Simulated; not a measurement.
# What PBE and r²SCAN cost for Y2CrAs4

The system is a crystal of composition Y2CrAs4. A run at the r²SCAN level (7 atoms, 6×6×8 k mesh) finished in 3.0 min, on 1 thread of an Intel Xeon Platinum 8488C (Sapphire Rapids).

Starting cell: 7 atoms, space group P4/mmm, edges of 6.483, 6.483 and 3.835 Å, angles of 90°, 23.03 Å³ per atom. Relaxation of cell and atoms, run with an electronic-structure code. Further output: populations. Settings: plane waves to 420 eV with PAW; a 3×3×4 k mesh; spin-polarised. PBE took 3.8 min on 1 thread of an Intel Xeon Platinum 8488C (Sapphire Rapids). Result: relaxed volume 37.59 Å³/atom, no gap, net moment 4.40 μB.

Another cell: 7 atoms, space group P4/mmm, edges of 6.313, 6.313 and 4.017 Å, angles of 90°, 22.87 Å³ per atom. Single point with forces, stress and populations, run with an electronic-structure code. Settings: plane waves to 500 eV with PAW; a 6×6×8 k mesh; spin-polarised. r²SCAN took 3.0 min on 1 thread of an Intel Xeon Platinum 8488C (Sapphire Rapids). Result: no gap, pressure 0.4 GPa, largest force 0.223 eV/Å, net moment 3.88 μB.

The r²SCAN run was launched with `dft run input.yaml --threads 1 --pin off --max-ram 2560MiB --backend cpu --events-out ev --progress --plain --runs-dir out`.

Each time is the wall time of a single run on a shared host, where other jobs can slow it. The program was a development build of December 2026, and later builds may differ in speed. With spin, its times can include a search for a lower state. Some runs may not have reached the lowest state. The results hold for the settings shown, and need not be converged.
